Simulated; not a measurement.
# Timings for C2H8OSiZn: HF and r²SCAN

C2H8OSiZn has 13 atoms, and is taken here as neutral and with spin multiplicity 1. A run at the r²SCAN-D4/def2-SVP level (131 basis functions) needed 3.9 s, on 2 threads of an Arm Neoverse V1. Every run below took under ten seconds.

Neighbour distances include: Zn–O 2.23 Å, Zn–C 2.02 Å, Si–O 1.63 Å, C–O 1.44 Å. Single points, computed with an electronic-structure code. Each one ran with 2 threads of an Arm Neoverse V1.

| Method | Basis | Energy (hartree) | Wall time | Notes |
| --- | --- | --- | --- | --- |
| r²SCAN-D4 | def2-SVP (131 functions) | −2224.53656 | 3.9 s | no search from other starts |
| HF | STO-3G (50 functions) | −2196.10002 | 3.9 s |  |

No cost ratio is given, since the runs differ in settings.

The r²SCAN-D4/def2-SVP run was launched with `dft run input.yaml --threads 2 --pin off --max-ram 4350MiB --events-out events.jsonl --progress --plain --runs-dir runs`.

Times are wall-clock times, each measured once on a shared host, where other jobs can slow it. The times of the program are those of a development build of December 2026. Unless noted, its times include a search for a lower state from other starts. The results hold for the settings shown, and need not be converged.
